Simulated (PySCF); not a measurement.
# C6H9F: results and run times by method

C6H9F (SMILES FC1CC12CCC2) has 16 atoms, and is taken here as neutral and with spin multiplicity 1. An NMR calculation at the PBE0/pcSseg-1 level (164 basis functions) finished in 18 s in PySCF, on 1 thread of an Arm Neoverse V1. Every run below took under a minute.

Neighbour distances: C–F 1.36 Å, C–C 1.48 to 1.55 Å, C–H 1.09 to 1.10 Å. NMR calculations, run with PySCF 2.14.0 (with in-house routines). Settings: pcSseg-1 (164 functions); density fitting. Each one ran with 1 thread of an Arm Neoverse V1.

| Method | Mean C shielding (ppm) | Mean H shielding (ppm) | HOMO–LUMO gap (eV) | Wall time | Notes |
| --- | --- | --- | --- | --- | --- |
| B97-2 | 152.1 | 29.41 | 8.89 | 17 s |  |
| PBE0 | 153.3 | 29.20 | 9.25 | 18 s | continuum solvent, methanol |

No ratio is drawn from the two times, since the runs differ in settings.

Each time is the wall time of a single run on a host shared with other jobs, which makes it rough. Results belong to these settings; their convergence is not shown here.
